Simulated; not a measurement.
# Timings for C7H13AlS2: PBE, CCSD and more

C7H13AlS2 has 23 atoms, and is taken here with a charge of −1 and with spin multiplicity 2. A run at the CCSD/def2-TZVP level (406 basis functions) needed 2.8 min, on one NVIDIA H100 GPU and 2 threads of an AMD EPYC 7R13 (Zen 3). Every run below took under five minutes.

Neighbour distances include: Al–S 2.35 Å, C–S 1.71 to 1.72 Å, Al–C 1.97 Å, C–C 1.41 to 1.51 Å. Single points, run with an electronic-structure code. Settings: def2-TZVP (406 functions); unrestricted; no search from other starts; density fitting. Each one ran with one NVIDIA H100 GPU and 2 threads of an AMD EPYC 7R13 (Zen 3).

| Method | Energy (hartree) | Wall time | Notes |
| --- | --- | --- | --- |
| PBE-D4 | −1312.80994 | 11 s | started from an earlier run |
| LC-ωPBE | −1313.14181 | 11 s | started from an earlier run |
| PBE0-D4 | −1312.93477 | 15 s |  |

No ratio to PBE-D4 is drawn for LC-ωPBE or PBE0-D4, because of different settings or a start from an earlier run. The highest filled level lies above zero in at least one run, where the extra charge is then held only by the finite basis. A busy host probably lengthened the runs of PBE-D4, LC-ωPBE and PBE0-D4.

Another geometry was used too. Neighbour distances include: Al–S 2.46 to 2.47 Å, C–S 1.79 to 1.80 Å, Al–C 2.07 Å, C–C 1.48 to 1.59 Å. The geometry need not be a minimum. Single point, run with an electronic-structure code. Settings: def2-TZVP (406 functions); restricted open-shell; density fitting. CCSD (22 frozen orbitals) took 2.8 min on one NVIDIA H100 GPU and 2 threads of an AMD EPYC 7R13 (Zen 3). Result: energy −1311.46552 hartree, correlation energy −1.70955 hartree.

The CCSD run was launched with `dft run in.yaml --threads 2 --pin off --events-out ev --progress --plain --max-ram 32768MiB --backend cuda --devices 0, --max-vram 18GiB`.

Each time is the wall time of a single run on a shared host, where other jobs can slow it. Other jobs may have used the GPU too. The times of the program are those of a development build of December 2026. Unless noted, its times include a search for a lower state from other starts. Results belong to these settings; their convergence is not shown here.
